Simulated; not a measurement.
# The cost of calculations on Mg2S2

Mg2S2 has 4 atoms, and is taken here as neutral and with spin multiplicity 3, which need not be its ground state. A run at the RPA@PBE/def2-TZVP level (138 basis functions) needed 3.0 s, on 4 threads of an Arm Neoverse V2, building on an earlier run. Every run below took under a minute.

Neighbour distances: Mg–S 2.37 Å, Mg–Mg 2.98 Å. Single points, computed with an electronic-structure code. Settings: unrestricted; no search from other starts. Hardware for each run: 4 threads of an Arm Neoverse V2.

| Method | Basis | Energy (hartree) | Correlation energy (hartree) | Wall time | Notes |
| --- | --- | --- | --- | --- | --- |
| BLYP-D4 | def2-TZVP (138 functions) | −1196.66152 | – | 2.2 s | started from an earlier run |
| PBE-D4 | def2-TZVP (138 functions) | −1196.05781 | – | 2.0 s | started from an earlier run |
| r²SCAN-D4 | def2-TZVP (138 functions) | −1196.53600 | – | 12 s | started from an earlier run |
| HF | 6-31G (52 functions) | −1194.24261 | – | 0.95 s |  |
| HSE06-D4 | def2-TZVP (138 functions) | −1196.12220 | – | 6.0 s | started from an earlier run |
| LC-ωPBE | def2-TZVP (138 functions) | −1196.21472 | – | 14 s | started from an earlier run |
| PBE0-D4 | def2-TZVP (138 functions) | −1196.14595 | – | 6.0 s | started from an earlier run |
| B2PLYP | def2-TZVP (138 functions) | −1196.23895 | – | 11 s | 12 frozen orbitals; started from an earlier run |
| MP2 | def2-TZVP (138 functions) | −1195.06874 | −0.69183 | 2.3 s | 12 frozen orbitals; started from an earlier run |
| RPA@PBE | def2-TZVP (138 functions) | −1195.48797 | −1.17246 | 3.0 s | 12 frozen orbitals; started from an earlier run |

No ratio to PBE-D4/def2-TZVP is drawn for the higher levels, because of a start from an earlier run.

The RPA@PBE/def2-TZVP run was launched with `dft run in.yaml --threads 4 --pin off --events-out ev --progress --plain --max-ram 3916MiB`.

Times are wall-clock times, each measured once on a host shared with other jobs, which makes it rough. The program was a development build of December 2026, and later builds may differ in speed. The results hold for the settings shown, and need not be converged.
